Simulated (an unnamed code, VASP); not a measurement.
# The cost of calculations on Mg2Hf

The system is a crystal of composition Mg2Hf. A run at the r²SCAN level (3 atoms, 9×9×9 k mesh) needed 1.9 min in VASP, with 1 MPI rank on an Intel Xeon.

Starting cell: 3 atoms, space group Fm-3m, edges of 4.286 Å, angles of 60°, 18.56 Å³ per atom. Relaxation of cell and atoms, computed with the unnamed code. Settings: plane waves to 420 eV with PAW; a 6×6×6 k mesh; no spin polarisation; PBE. Result: relaxed volume 27.81 Å³/atom, no gap.

Another cell: 3 atoms, space group Fm-3m, edges of 4.520 Å, angles of 60°, 21.77 Å³ per atom. Single point, computed with VASP 6.6.1. Settings: plane waves to 660 eV with PAW (Hf_pv, Mg); a 9×9×9 k mesh; no spin polarisation. r²SCAN took 1.9 min with 1 MPI rank on an Intel Xeon. Result: no gap, pressure 13.8 GPa.

The time of r²SCAN includes a first step with PBE, which took 23 s.

Each step of the r²SCAN run was launched with `mpirun -np 1 vasp_std > vasp.out`.

Each time is the wall time of a single run on a host shared with other jobs, which makes it rough. The unnamed code was a development build of December 2026. Results belong to these settings; their convergence is not shown here.
